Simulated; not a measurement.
# What HF and r²SCAN cost for CH4AlBSi

CH4AlBSi (SMILES B[C]1=[SiH][AlH]1) has 8 atoms, and is taken here as neutral and with spin multiplicity 1. A run at the r²SCAN-D4/def2-SVP level (84 basis functions) finished in 1.6 s, on 2 threads of an Arm Neoverse V1. Every run below took under ten seconds.

Neighbour distances include: Al–Si 2.41 Å, Si–C 1.89 Å, Al–C 1.96 Å, B–C 1.49 Å. Single points, computed with an electronic-structure code. Each run used 2 threads of an Arm Neoverse V1.
- r²SCAN-D4 (def2-SVP, 84 functions; no search from other starts): 1.6 s; energy −596.85806 hartree
- HF (STO-3G, 32 functions): 0.12 s; energy −588.52375 hartree

No cost ratio is given, since the runs differ in settings.

The r²SCAN-D4/def2-SVP run was launched with `dft run input.yaml --threads 2 --pin off --max-ram 4350MiB --events-out events.jsonl --progress --plain --runs-dir runs`.

Each time is the wall time of a single run on a shared host, where other jobs can slow it. The times of the program are those of a development build of December 2026. Unless noted, its times include a search for a lower state from other starts. The results hold for the settings shown, and need not be converged.
